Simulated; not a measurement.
# GeS3: results and run times by method

GeS3 has 4 atoms, and is taken here as neutral and with spin multiplicity 3, which need not be its ground state. A run at the PBE0-D4/def2-TZVPD level (192 basis functions) finished in 21 s, on 4 threads of an Arm Neoverse V1.

Neighbour distances: Ge–S 2.07 to 2.14 Å. Single points, run with an electronic-structure code. Settings: def2-TZVPD (192 functions); unrestricted; no search from other starts. Each one ran with 4 threads of an Arm Neoverse V1.
- PBE-D4 (started from an earlier run): 6.5 s; energy −3270.81268 hartree
- r²SCAN-D4 (started from an earlier run): 35 s; energy −3271.53113 hartree
- PBE0-D4: 21 s; energy −3270.93659 hartree

No ratio to PBE-D4 is drawn for r²SCAN-D4 or PBE0-D4, because of different settings or a start from an earlier run.

The PBE0-D4 run was launched with `dft run in.yaml --threads 4 --pin off --events-out ev --progress --plain --max-ram 3916MiB`.

Each time is the wall time of a single run on a host shared with other jobs, which makes it rough. The times of the program are those of a development build of December 2026. The results hold for the settings shown, and need not be converged.
